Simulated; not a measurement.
# CH6AlNZn at 2 levels of theory: results, times and hardware

CH6AlNZn has 10 atoms, and is taken here as neutral and with spin multiplicity 1. A run at the r²SCAN-D4/def2-SVP level (107 basis functions) took 2.5 s, on 2 threads of an Arm Neoverse V1. Every run below took under ten seconds.

Neighbour distances include: Zn–Al 2.62 Å, Zn–N 2.06 Å, Al–N 1.89 Å, C–N 1.26 Å. Single points, computed with an electronic-structure code. Each one ran with 2 threads of an Arm Neoverse V1.
- r²SCAN-D4 (def2-SVP, 107 functions; no search from other starts): 2.5 s; energy −2117.77026 hartree
- HF (STO-3G, 43 functions): 2.4 s; energy −2090.80996 hartree

No ratio is drawn from the two times, since the runs differ in settings.

The r²SCAN-D4/def2-SVP run was launched with `dft run input.yaml --threads 2 --pin off --max-ram 4350MiB --events-out events.jsonl --progress --plain --runs-dir runs`.

Times are wall-clock times, each measured once on a host shared with other jobs, which makes it rough. The times of the program are those of a development build of December 2026. Unless noted, its times include a search for a lower state from other starts. Results belong to these settings; their convergence is not shown here.
